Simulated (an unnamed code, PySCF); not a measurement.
# How long does PBE0 take for C4H8Cl2OSi?

C4H8Cl2OSi (SMILES C=CO[SiH](Cl)CCCl) has 16 atoms, and is taken here as neutral and with spin multiplicity 1. An NMR calculation at the PBE0/pcSseg-1 level (197 basis functions) took 64 s in PySCF, on 1 thread of an Arm Neoverse V1.

Neighbour distances include: Si–Cl 2.00 Å, C–Cl 1.79 Å, Si–O 1.62 Å, Si–C 1.91 Å. Single points, run with the unnamed code. Each one ran with 4 threads of an Arm Neoverse V1.

| Method | Basis | Energy (hartree) | Notes |
| --- | --- | --- | --- |
| r²SCAN-D4 | def2-SVP (164 functions) | −1441.65598 | no search from other starts |
| HF | STO-3G (60 functions) | −1422.94189 |  |

Another geometry was used too. Neighbour distances include: Si–Cl 2.02 Å, C–Cl 1.79 Å, Si–O 1.62 Å, Si–C 1.90 Å. NMR calculation with field gradients, run with PySCF 2.14.0 (with in-house routines). Settings: pcSseg-1 (197 functions); density fitting. PBE0 took 64 s on 1 thread of an Arm Neoverse V1. Result: mean C shielding 105.1 ppm, mean H shielding 27.77 ppm, HOMO–LUMO gap 7.51 eV.

The r²SCAN-D4/def2-SVP run was launched with `dft run input.yaml --threads 4 --pin off --max-ram 7830MiB --events-out events.jsonl --progress --plain --runs-dir runs`.

Times are wall-clock times, each measured once on a shared host, where other jobs can slow it. The unnamed code was a development build of December 2026. Results belong to these settings; their convergence is not shown here.
